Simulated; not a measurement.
# GeNHO: results and run times by method

GeNHO has 4 atoms, and is taken here with a charge of +1 and with spin multiplicity 2. A run at the CCSDT(Q)/cc-pVDZ level (60 basis functions) needed 87 s, on one NVIDIA H100 GPU and 2 threads of an AMD EPYC 7R13 (Zen 3). Every run below took under five minutes.

Neighbour distances: Ge–N 1.90 Å, N–O 1.26 Å, N–H 1.03 Å. Single points, computed with an electronic-structure code. Settings: cc-pVDZ (60 functions); unrestricted.

| Method | Energy (hartree) | Correlation energy (hartree) | Wall time | Hardware | Notes |
| --- | --- | --- | --- | --- | --- |
| PBE | −2206.72729 | – | 7.5 s | 1 thread, AMD EPYC 7R13 (Zen 3) |  |
| revPBE | −2206.98599 | – | 7.5 s | 1 thread, AMD EPYC 7R13 (Zen 3) |  |
| r²SCAN | −2207.08689 | – | 16 s | 1 thread, AMD EPYC 7R13 (Zen 3) |  |
| HF | −2204.87650 | – | 5.5 s | 1 thread, AMD EPYC 7R13 (Zen 3) |  |
| B3LYP | −2207.21314 | – | 4.6 s | 1 thread, AMD EPYC 7R13 (Zen 3) |  |
| PBE0 | −2206.76315 | – | 4.7 s | 1 thread, AMD EPYC 7R13 (Zen 3) |  |
| ωB97M-V | −2207.01592 | – | 19 s | 1 thread, AMD EPYC 7R13 (Zen 3) |  |
| B2PLYP | −2206.63740 | – | 8.0 s | 1 thread, AMD EPYC 7R13 (Zen 3) | 16 frozen orbitals |
| RPA@PBE | −2205.46030 | −0.64142 | 12 s | 1 thread, AMD EPYC 7R13 (Zen 3) | 16 frozen orbitals |
| CCSD(T) | −2205.29901 | −0.42251 | 39 s | 1 thread, AMD EPYC 7R13 (Zen 3) | 16 frozen orbitals |
| CCSDT(Q) | −2205.30279 | −0.42629 | 87 s | 1 × NVIDIA H100 + 2 threads, AMD EPYC 7R13 (Zen 3) | 16 frozen orbitals |

No ratio to PBE is drawn for the higher levels, because of different hardware or searches for a lower state. CCSDT(Q) lies 3.78 millihartree below CCSD(T). The T1 diagnostic reaches 0.047, so coupled cluster is less dependable here than usual.

The CCSDT(Q) run was launched with `dft run in.yaml --threads 2 --pin off --events-out ev --progress --plain --max-ram 24576MiB --backend cuda --devices 0, --max-vram 18GiB`.

Each time is the wall time of a single run on a shared host, where other jobs can slow it. Other jobs may have used the GPU too. The program was a development build of December 2026, and later builds may differ in speed. Unless noted, its times include a search for a lower state from other starts. Results belong to these settings; their convergence is not shown here.
